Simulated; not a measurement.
# B4N4H8 at 3 levels of theory: results, times and hardware

B4N4H8 (SMILES BN1BNB(N)NB1) has 16 atoms, and is taken here as neutral and with spin multiplicity 1. A run at the CCSD(T)/def2-SVP level (152 basis functions) needed 3.0 min, on 2 threads of an AMD EPYC (Zen 3). Every run below took under five minutes.

Neighbour distances: B–N 1.41 to 1.46 Å, N–H 1.01 Å, B–H 1.21 Å. Single points, run with an electronic-structure code. Hardware for each run: 2 threads of an AMD EPYC (Zen 3).

| Method | Basis | Energy (hartree) | Correlation energy (hartree) | Wall time | Notes |
| --- | --- | --- | --- | --- | --- |
| MP2 | def2-TZVPP (360 functions) | −322.85315 | −1.20628 | 50 s | 8 frozen orbitals |
| CCSD(T) | def2-SVP (152 functions) | −322.36440 | −1.07639 | 3.0 min | 8 frozen orbitals |

No ratio is drawn from the two times, since the runs differ in settings.

Another geometry was used too. Neighbour distances: B–N 1.41 to 1.45 Å, N–H 1.00 to 1.01 Å, B–H 1.17 Å. Single point, run with an electronic-structure code. Settings: def2-SVP (152 functions); no search from other starts. r²SCAN-D4 took 8.7 s on 2 threads of an AMD EPYC (Zen 3). Result: energy −323.09986 hartree, HOMO–LUMO gap 5.39 eV.

The CCSD(T)/def2-SVP run was launched with `dft run input.yaml --threads 2 --pin off --max-ram 5220MiB --events-out events.jsonl --progress --plain --runs-dir runs`.

Each time is the wall time of a single run on a host shared with other jobs, which makes it rough. The program was a development build of December 2026, and later builds may differ in speed. Unless noted, its times include a search for a lower state from other starts. Results belong to these settings; their convergence is not shown here.
